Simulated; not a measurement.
C5H12O2 at 8 levels of theory: results, times and hardware

C5H12O2 has 19 atoms, and is taken here with a charge of +1 and with spin multiplicity 2. A run at the CCSD(T)/def2-TZVPP level (385 basis functions) took 4.3 min, on one NVIDIA H100 GPU and 2 threads of an AMD EPYC 7R13 (Zen 3). Every run below took under five minutes.

Neighbour distances: C–O 1.41 Å, C–C 1.52 Å, O–H 0.96 Å, C–H 1.09 to 1.10 Å. Single points, run with an electronic-structure code. Settings: unrestricted. Hardware for each run: one NVIDIA H100 GPU and 2 threads of an AMD EPYC 7R13 (Zen 3).

Method     Basis                       Energy (hartree)  Correlation energy (hartree)  Wall time  Notes
PBE-D4     def2-TZVPP (385 functions)  −347.58149        –                             8.0 s
r²SCAN-D4  def2-TZVPP (385 functions)  −347.80430        –                             7.5 s
B3LYP-D4   def2-TZVPP (385 functions)  −348.01377        –                             6.0 s
PBE0-D4    def2-TZVPP (385 functions)  −347.59010        –                             4.7 s
ωB97M-V    def2-TZVPP (385 functions)  −347.79914        –                             22 s
B2PLYP     def2-TZVPP (385 functions)  −347.67388        –                             19 s       7 frozen orbitals
MP2        def2-QZVPP (759 functions)  −347.23873        −1.38608                      25 s       7 frozen orbitals
CCSD(T)    def2-TZVPP (385 functions)  −347.26235        −1.42585                      4.3 min    7 frozen orbitals

No ratio to PBE-D4/def2-TZVPP is drawn for the higher levels, because of different settings or searches for a lower state.

The CCSD(T)/def2-TZVPP run was launched with:
    dft run in.yaml --threads 2 --pin off --events-out ev --progress --plain --max-ram 31744MiB --backend cuda --devices 0, --max-vram 18GiB

Each time is the wall time of a single run on a shared host, where other jobs can slow it. Other jobs may have used the GPU too. The times of the program are those of a development build of December 2026. Unless noted, its times include a search for a lower state from other starts. Results belong to these settings; their convergence is not shown here.
